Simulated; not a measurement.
# The cost of calculations on CAlOSi

CAlOSi (SMILES O=[Si]=[C+][Al]) has 4 atoms, and is taken here with a charge of +1 and with spin multiplicity 1. A run at the r²SCAN-D4/def2-SVP level (64 basis functions) took 2.0 s, on 1 thread of an AMD EPYC 7R43 (Zen 3).

Neighbour distances: Si–O 1.49 Å, Si–C 1.80 Å, Al–C 1.90 Å. Single points, computed with an electronic-structure code. Each one ran with 1 thread of an AMD EPYC 7R43 (Zen 3).

| Method | Basis | Energy (hartree) | Wall time | Notes |
| --- | --- | --- | --- | --- |
| r²SCAN-D4 | def2-SVP (64 functions) | −644.41739 | 2.0 s | no search from other starts |
| HF | STO-3G (28 functions) | −635.43299 | 0.57 s |  |

No cost ratio is given, since the runs differ in settings.

The r²SCAN-D4/def2-SVP run was launched with `dft run input.yaml --threads 1 --pin off --max-ram 2610MiB --events-out events.jsonl --progress --plain --runs-dir runs`.

Each time is the wall time of a single run on a shared host, where other jobs can slow it. The program was a development build of December 2026, and later builds may differ in speed. Unless noted, its times include a search for a lower state from other starts. The results hold for the settings shown, and need not be converged.
